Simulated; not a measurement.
# The cost of calculations on B2H4O

B2H4O has 7 atoms, and is taken here with a charge of +1 and with spin multiplicity 2. A run at the CCSD(T)/def2-TZVPP level (149 basis functions) needed 20 s, on 4 threads of an Intel Xeon Platinum 8259CL (Cascade Lake).

Neighbour distances: B–O 1.37 Å, B–H 1.20 Å. Single points, computed with an electronic-structure code. Settings: unrestricted. Hardware for each run: 4 threads of an Intel Xeon Platinum 8259CL (Cascade Lake).

| Method | Basis | Energy (hartree) | Correlation energy (hartree) | Wall time | Notes |
| --- | --- | --- | --- | --- | --- |
| PBE-D4 | def2-TZVPP (149 functions) | −126.85118 | – | 2.8 s |  |
| r²SCAN-D4 | def2-TZVPP (149 functions) | −126.94597 | – | 4.6 s |  |
| B3LYP-D4 | def2-TZVPP (149 functions) | −127.03678 | – | 2.6 s |  |
| PBE0-D4 | def2-TZVPP (149 functions) | −126.85533 | – | 2.5 s |  |
| ωB97M-V | def2-TZVPP (149 functions) | −126.94858 | – | 6.0 s |  |
| B2PLYP | def2-TZVPP (149 functions) | −126.90585 | – | 4.4 s | 3 frozen orbitals |
| MP2 | def2-QZVPP (291 functions) | −126.70046 | −0.41989 | 24 s | 3 frozen orbitals |
| CCSD(T) | def2-TZVPP (149 functions) | −126.72766 | −0.45395 | 20 s | 3 frozen orbitals |

No ratio to PBE-D4/def2-TZVPP is drawn for the higher levels, because of different settings or searches for a lower state. The T1 diagnostic reaches 0.050, so coupled cluster is less dependable here than usual.

The CCSD(T)/def2-TZVPP run was launched with `dft run in.yaml --threads 4 --pin off --events-out ev --progress --plain --max-ram 10444MiB`.

Each time is the wall time of a single run on a host shared with other jobs, which makes it rough. The program was a development build of December 2026, and later builds may differ in speed. Unless noted, its times include a search for a lower state from other starts. Results belong to these settings; their convergence is not shown here.
